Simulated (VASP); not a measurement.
# Au3AsSe3 at 2 levels of theory: results, times and hardware

The system is a crystal of composition Au3AsSe3. A run at the r²SCAN level (7 atoms, 4×4×4 k mesh) finished in 4.1 min in VASP, with 1 MPI rank on an Intel Xeon. Every run below took under five minutes.

Cell: 7 atoms, space group R3m, edges of 5.839 Å, angles of 106.2°, 24.15 Å³ per atom. Single points with forces, stress and fields on a grid, computed with VASP 6.6.1. Settings: no spin polarisation. Hardware for each run: 1 MPI rank on an Intel Xeon.
- PBE (plane waves to 500 eV with PAW (As, Au, Se); 4×4×4 shifted mesh): 64 s; gap 0.17 eV, pressure 7.7 GPa, largest force 4.737 eV/Å
- r²SCAN (plane waves to 550 eV with PAW (As, Au, Se); 4×4×4 mesh): 4.1 min; gap 0.16 eV, pressure 6.0 GPa, largest force 4.116 eV/Å

No ratio is drawn from the two times, since the runs differ in settings. The forces show that the atoms are well away from equilibrium. The time of r²SCAN includes a first step with PBE, which took 73 s.

Each step of the r²SCAN run was launched with `mpirun -np 1 vasp_std > vasp.out`.

Times are wall-clock times, each measured once on a shared host, where other jobs can slow it. Gaps are read on the k mesh, which can miss the band edges. Results belong to these settings; their convergence is not shown here.
